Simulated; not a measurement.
# What PBE and CCSD(T) cost for SiH3SeO

SiH3SeO has 6 atoms, and is taken here with a charge of −1 and with spin multiplicity 1. A run at the CCSD(T)/def2-TZVPPD level (196 basis functions) needed 55 s, on 2 threads of an Intel Xeon Platinum 8488C (Sapphire Rapids). Every run below took under a minute.

Neighbour distances include: Si–Se 2.45 Å, Si–O 1.73 Å, Se–H 1.47 Å, Si–H 1.54 Å. Single points, run with an electronic-structure code. Settings: def2-TZVPPD (196 functions). Hardware for each run: 2 threads of an Intel Xeon Platinum 8488C (Sapphire Rapids).

| Method | Energy (hartree) | Correlation energy (hartree) | HOMO–LUMO gap (eV) | Wall time | Notes |
| --- | --- | --- | --- | --- | --- |
| PBE-D4 | −2767.62361 | – | – | 1.6 s |  |
| r²SCAN-D4 | −2768.13220 | – | – | 3.0 s |  |
| B3LYP-D4 | −2768.27790 | – | – | 2.8 s |  |
| PBE0-D4 | −2767.72355 | – | 3.84 | 2.6 s |  |
| ωB97M-V | −2768.02646 | – | – | 7.0 s |  |
| CCSD(T) | −2766.20074 | −0.70710 | – | 55 s | 15 frozen orbitals |

At the same numerical settings on the same kind of machine, r²SCAN-D4 took about 1.8 times as long as PBE-D4, ωB97M-V about 4.2 times and CCSD(T) about 33 times.

The CCSD(T) run was launched with `dft run in.yaml --threads 2 --pin off --events-out ev --progress --plain --max-ram 4352MiB`.

Times are wall-clock times, each measured once on a host shared with other jobs, which makes it rough. The times of the program are those of a development build of December 2026. Unless noted, its times include a search for a lower state from other starts. Results belong to these settings; their convergence is not shown here.
